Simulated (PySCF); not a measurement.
C6H8O2 at 2 levels of theory: results, times and hardware

C6H8O2 (SMILES C=CCC(=O)OC=C) has 16 atoms, and is taken here as neutral and with spin multiplicity 1. An NMR calculation at the ωB97X/pcSseg-1 level (176 basis functions) needed 29 s in PySCF, on 1 thread of an Arm Neoverse V2. Every run below took under a minute.

Neighbour distances: C–O 1.20 to 1.38 Å, C–C 1.32 to 1.51 Å, C–H 1.07 to 1.10 Å. NMR calculations, computed with PySCF 2.14.0 (with in-house routines). Settings: pcSseg-1 (176 functions); density fitting. Each run used 1 thread of an Arm Neoverse V2.

Method   Mean C shielding (ppm)  Mean H shielding (ppm)  HOMO–LUMO gap (eV)  Wall time  Notes
HCTH407  66.8                    26.54                   4.87                32 s       also fields on a grid
ωB97X    66.7                    26.62                   11.69               29 s       also field gradients

No cost ratio is given, since the runs differ in settings.

Times are wall-clock times, each measured once on a shared host, where other jobs can slow it. The results hold for the settings shown, and need not be converged.
